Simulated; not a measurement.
What r²SCAN and CCSD(T) cost for CH4AlLiO

CH4AlLiO has 8 atoms, and is taken here as neutral and with spin multiplicity 1. A run at the CCSD(T)/def2-TZVP level (137 basis functions) took 22 s, on 1 thread of an Arm Neoverse V1. Every run below took under a minute.

Neighbour distances include: Al–O 1.77 Å, Al–C 1.99 Å, C–O 1.55 Å, Li–O 1.64 Å. Single points, run with an electronic-structure code. Hardware for each run: 1 thread of an Arm Neoverse V1.

Method     Basis                    Energy (hartree)  Wall time  Notes
r²SCAN-D4  def2-SVP (75 functions)  −365.43871        2.4 s      no search from other starts
HF         STO-3G (28 functions)    −359.94296        0.14 s

No ratio is drawn from the two times, since the runs differ in settings.

Another geometry was used too. Neighbour distances include: Al–O 1.84 Å, Al–C 1.98 Å, C–O 1.51 Å, Li–O 1.69 Å. Single point, computed with an electronic-structure code. Settings: def2-TZVP (137 functions). CCSD(T) (7 frozen orbitals) took 22 s on 1 thread of an Arm Neoverse V1. Result: energy −365.08217 hartree, correlation energy −0.58418 hartree.

The CCSD(T)/def2-TZVP run was launched with:
    dft run input.yaml --threads 1 --pin off --max-ram 2610MiB --events-out events.jsonl --progress --plain --runs-dir runs

Each time is the wall time of a single run on a host shared with other jobs, which makes it rough. The times of the program are those of a development build of December 2026. Unless noted, its times include a search for a lower state from other starts. The results hold for the settings shown, and need not be converged.
